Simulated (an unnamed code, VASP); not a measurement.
LaTlSe2: results and run times by method

The system is a crystal of composition LaTlSe2. A relaxation of cell and atoms at the r²SCAN+rVV10 level (8 atoms, 6×4×4 k mesh) needed 52 s in the unnamed code, on 4 threads of an AMD EPYC 9R45 (Zen 5).

Starting cell: 8 atoms, space group Pmmn, edges of 4.332, 6.158 and 9.192 Å, angles of 90°, 30.65 Å³ per atom. Relaxation of cell and atoms, run with the unnamed code. Further output: fields on a grid. Settings: plane waves to 500 eV with PAW; a 6×4×4 k mesh; no spin polarisation. r²SCAN+rVV10 took 52 s on 4 threads of an AMD EPYC 9R45 (Zen 5). Result: relaxed volume 31.52 Å³/atom, gap 1.46 eV.

The cell is the same as at the start above. Single point with forces and stress, run with VASP 6.6.1. Settings: plane waves to 520 eV with PAW (La, Se, Tl_d); a 6×4×4 k mesh; no spin polarisation; PBEsol. Result: gap 1.07 eV, pressure 0.0 GPa.

A busy host probably lengthened the run of PBEsol.

The r²SCAN+rVV10 run was launched with:
    dft run input.yaml --threads 4 --pin off --max-ram 4608MiB --backend cpu --events-out ev --progress --plain --runs-dir out

Times are wall-clock times, each measured once on a shared host, where other jobs can slow it. The times of the unnamed code are those of a development build of December 2026. Gaps are read on the k mesh, which can miss the band edges. Results belong to these settings; their convergence is not shown here.
